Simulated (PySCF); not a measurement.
# C4H9FSi: results and run times by method

C4H9FSi (SMILES FCC1CC[SiH2]1) has 15 atoms, and is taken here as neutral and with spin multiplicity 1. An NMR calculation at the PBE0/pcSseg-1 level (154 basis functions) took 16 s in PySCF, on 1 thread of an Intel Xeon Platinum 8488C (Sapphire Rapids). Every run below took under a minute.

Neighbour distances include: Si–C 1.91 to 1.93 Å, C–F 1.38 Å, C–C 1.51 to 1.54 Å, Si–H 1.46 Å. NMR calculations, run with PySCF 2.14.0 (with in-house routines). Settings: density fitting. Each one ran with 1 thread of an Intel Xeon Platinum 8488C (Sapphire Rapids).
- LC-ωPBE (6-31G*, 106 functions): 16 s; mean C shielding 167.1 ppm, mean H shielding 29.37 ppm, HOMO–LUMO gap 13.15 eV
- PBE0 (pcSseg-1, 154 functions): 16 s; mean C shielding 149.1 ppm, mean H shielding 28.56 ppm, HOMO–LUMO gap 8.21 eV

No ratio is drawn from the two times, since the runs differ in settings.

Times are wall-clock times, each measured once on a shared host, where other jobs can slow it. The results hold for the settings shown, and need not be converged.
